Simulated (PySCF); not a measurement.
# The cost of calculations on C6H6BrF

C6H6BrF (SMILES C#CCC(Br)=CCF) has 14 atoms, and is taken here as neutral and with spin multiplicity 1. An NMR calculation at the PBE0/pcSseg-1 level (190 basis functions) needed 29 s in PySCF, on 1 thread of an Arm Neoverse V2. Every run below took under a minute.

Neighbour distances: C–Br 1.91 Å, C–F 1.37 Å, C–C 1.20 to 1.50 Å, C–H 1.05 to 1.10 Å. NMR calculations with field gradients, computed with PySCF 2.14.0 (with in-house routines). Settings: pcSseg-1 (190 functions); density fitting. Hardware for each run: 1 thread of an Arm Neoverse V2.
- HCTH407 (also a triplet excitation): 35 s; mean C shielding 94.2 ppm, mean H shielding 27.42 ppm, HOMO–LUMO gap 4.70 eV
- PBE0 (also fields on a grid): 29 s; mean C shielding 93.9 ppm, mean H shielding 27.48 ppm, HOMO–LUMO gap 6.77 eV

No ratio is drawn from the two times, since the runs differ in settings.

Times are wall-clock times, each measured once on a shared host, where other jobs can slow it. The results hold for the settings shown, and need not be converged.
